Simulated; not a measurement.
# C2H6AlNS: results and run times by method

C2H6AlNS (SMILES CN=C[S][AlH2]) has 11 atoms, and is taken here as neutral and with spin multiplicity 3, which need not be its ground state. A run at the B3LYP-D3(BJ)-ATM/cc-pVTZ-DK level (242 basis functions) finished in 18 s, on 4 threads of an Arm Neoverse V1. Every run below took under a minute.

Neighbour distances include: Al–S 2.18 Å, C–S 1.81 Å, C–N 1.25 to 1.43 Å, Al–H 1.58 Å. Single points with forces, computed with an electronic-structure code. Hardware for each run: 4 threads of an Arm Neoverse V1.

| Method | Basis | Energy (hartree) | Dipole (D) | Wall time | Notes |
| --- | --- | --- | --- | --- | --- |
| B3LYP-D3(BJ)-ATM | cc-pVTZ-DK (242 functions) | −776.76494 | 1.63 | 18 s | unrestricted |
| r²SCANh-D4 | x2c-TZVPPall (261 functions) | −776.55546 | 1.73 | 55 s | restricted open-shell |

No ratio is drawn from the two times, since the runs differ in settings.

The B3LYP-D3(BJ)-ATM/cc-pVTZ-DK run was launched with `dft run in.yaml --threads 4 --pin off --events-out ev --progress --plain --max-ram 10444MiB`.

Times are wall-clock times, each measured once on a shared host, where other jobs can slow it. The times of the program are those of a development build of December 2026. Unless noted, its times include a search for a lower state from other starts. Results belong to these settings; their convergence is not shown here.
